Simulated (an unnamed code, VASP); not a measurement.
# Mg2GeSe3: PBEsol and r²SCAN

The system is a crystal of composition Mg2GeSe3. A relaxation of cell and atoms at the r²SCAN+rVV10 level (6 atoms, 8×8×8 k mesh) took 3.3 min in the unnamed code, on 2 threads of an AMD EPYC 7R13 (Zen 3).

Starting cell: 6 atoms, space group Immm, edges of 8.141 Å, angles of 155.3°, 145.1° and 43.2°, 21.46 Å³ per atom. Relaxation of cell and atoms, run with the unnamed code. Settings: plane waves to 500 eV with PAW; an 8×8×8 k mesh; no spin polarisation. r²SCAN+rVV10 took 3.3 min on 2 threads of an AMD EPYC 7R13 (Zen 3). Result: relaxed volume 21.69 Å³/atom, no gap.

The cell is the same as at the start above. Single point with forces and stress, computed with VASP 6.6.1. Settings: plane waves to 600 eV with PAW (Ge_d, Mg, Se); an 8×8×8 k mesh; no spin polarisation; PBEsol. Result: no gap, pressure 0.0 GPa, largest force 0.012 eV/Å.

The r²SCAN+rVV10 run was launched with `dft run input.yaml --threads 2 --pin off --max-ram 29491MiB --backend cpu --events-out ev --progress --plain --runs-dir out`.

Each time is the wall time of a single run on a host shared with other jobs, which makes it rough. The unnamed code was a development build of December 2026, and later builds may differ in speed. The results hold for the settings shown, and need not be converged.
